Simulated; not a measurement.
# Na21: results and run times by method

Na21 has 21 atoms, and is taken here as neutral and with spin multiplicity 2. A run at the RPA@PBE/def2-SVP level (315 basis functions) finished in 13 s, on one NVIDIA H100 GPU and 2 threads of an AMD EPYC 7R13 (Zen 3), building on an earlier run.

Neighbour distances: Na–Na 3.19 to 4.10 Å. Single points, computed with an electronic-structure code. Settings: unrestricted; no search from other starts. Each run used one NVIDIA H100 GPU and 2 threads of an AMD EPYC 7R13 (Zen 3).

| Method | Basis | Energy (hartree) | Correlation energy (hartree) | Wall time | Notes |
| --- | --- | --- | --- | --- | --- |
| PBE | def2-SVP (315 functions) | −3404.74076 | – | 9.5 s | started from an earlier run |
| r²SCAN | def2-TZVP (672 functions) | −3407.71210 | – | 61 s | density fitting; started from an earlier run |
| HF | STO-3G (189 functions) | −3353.32614 | – | 2.8 s |  |
| PBE0 | def2-SVP (315 functions) | −3405.02372 | – | 20 s | started from an earlier run |
| B2PLYP | def2-TZVP (672 functions) | −3406.87621 | – | 50 s | 21 frozen orbitals; density fitting; started from an earlier run |
| MP2 | def2-SVP (315 functions) | −3398.09991 | −0.31341 | 20 s | 21 frozen orbitals; started from an earlier run |
| RPA@PBE | def2-SVP (315 functions) | −3398.50935 | −0.82425 | 13 s | 21 frozen orbitals; started from an earlier run |

No ratio to PBE/def2-SVP is drawn for the higher levels, because of different settings or a start from an earlier run. ⟨S²⟩ of the unrestricted determinant reaches 9.35, against 0.75 for a pure spin state.

The RPA@PBE/def2-SVP run was launched with `dft run in.yaml --threads 2 --pin off --events-out ev --progress --plain --max-ram 31744MiB --backend cuda --devices 0, --max-vram 18GiB`.

Each time is the wall time of a single run on a shared host, where other jobs can slow it. Other jobs may have used the GPU too. The times of the program are those of a development build of December 2026. The results hold for the settings shown, and need not be converged.
